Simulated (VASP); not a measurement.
# What PBEsol and r²SCAN cost for Ti2BiO6

The system is a crystal of composition Ti2BiO6. A relaxation of cell and atoms at the r²SCAN-D4 level (9 atoms, 4×4×4 k mesh) needed 21 min in VASP, with 1 MPI rank on an AMD EPYC (Zen 5).

Starting cell: 9 atoms, space group Fm-3m, edges of 5.556 Å, angles of 60°, 13.48 Å³ per atom. Relaxations of cell and atoms, computed with VASP 6.6.1. Settings: no spin polarisation.

| Method | Basis | k mesh | Relaxed volume (Å³/atom) | Gap (eV) | Wall time | Hardware |
| --- | --- | --- | --- | --- | --- | --- |
| PBEsol | PAW (Bi_d, O, Ti_sv), 600 eV | 5×5×5 | 12.56 | none | 6.2 min | 1 MPI rank, Intel Xeon Platinum 8481C (Sapphire Rapids) |
| r²SCAN-D4 | PAW (Bi_d, O, Ti_sv), 660 eV | 4×4×4 | 12.59 | none | 21 min | 1 MPI rank, AMD EPYC (Zen 5) |

No ratio is drawn from the two times, since the runs differ in hardware and settings. The time of r²SCAN-D4 includes a first relaxation with PBE, which took 2.3 min.

Each step of the r²SCAN-D4 run was launched with `mpirun -np 1 vasp_std > vasp.out`.

Each time is the wall time of a single run on a shared host, where other jobs can slow it. The results hold for the settings shown, and need not be converged.
